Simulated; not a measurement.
# What HF and r²SCAN cost for CFS

CFS (SMILES [C-]#[S+].[F-]) has 3 atoms, and is taken here with a charge of −1 and with spin multiplicity 1. A run at the r²SCAN-D4/def2-SVPD level (70 basis functions) needed 1.7 s, on 1 thread of an Intel Xeon at 2.5 GHz (Skylake/Cascade Lake). Every run below took under ten seconds.

Neighbour distances: C–S 1.54 Å. No bond of normal length joins CS and F, which come within 2.20 Å. Single points, computed with an electronic-structure code. Hardware for each run: 1 thread of an Intel Xeon at 2.5 GHz (Skylake/Cascade Lake).

| Method | Basis | Energy (hartree) | Wall time | Notes |
| --- | --- | --- | --- | --- |
| r²SCAN-D4 | def2-SVPD (70 functions) | −535.78726 | 1.7 s | no search from other starts |
| HF | STO-3G (19 functions) | −528.16968 | 0.20 s |  |

No ratio is drawn from the two times, since the runs differ in settings.

The r²SCAN-D4/def2-SVPD run was launched with `dft run input.yaml --threads 1 --pin off --max-ram 2610MiB --events-out events.jsonl --progress --plain --runs-dir runs`.

Times are wall-clock times, each measured once on a host shared with other jobs, which makes it rough. The program was a development build of December 2026, and later builds may differ in speed. Unless noted, its times include a search for a lower state from other starts. Results belong to these settings; their convergence is not shown here.
